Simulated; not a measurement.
# The cost of calculations on W2MoS6

The system is a crystal of composition W2MoS6. A run at the r²SCAN level (9 atoms, 9×9×1 k mesh) finished in 83 s, on 2 threads of an Arm Neoverse N1. Every run below took under five minutes.

Cell: 9 atoms, space group P3m1, edges of 3.185, 3.185 and 28.302 Å, angles of 90°, 90° and 120°, 27.62 Å³ per atom. Single points with forces, stress, Bader charges and fields on a grid, run with an electronic-structure code. Settings: plane waves to 500 eV with PAW; a 9×9×1 k mesh; no spin polarisation. Each one ran with 2 threads of an Arm Neoverse N1.
- PBE: 72 s; gap 1.04 eV, pressure 1.0 GPa, largest force 0.265 eV/Å
- r²SCAN: 83 s; gap 1.10 eV, pressure −0.1 GPa, largest force 0.033 eV/Å

No ratio is drawn from the two times, since the runs differ in settings. From PBE to r²SCAN the gap goes from 1.04 to 1.10 eV.

The r²SCAN run was launched with `dft run input.yaml --threads 2 --pin off --max-ram 4096MiB --backend cpu --events-out ev --progress --plain --runs-dir out`.

Times are wall-clock times, each measured once on a host shared with other jobs, which makes it rough. The program was a development build of December 2026, and later builds may differ in speed. Gaps are read on the k mesh, which can miss the band edges. The results hold for the settings shown, and need not be converged.
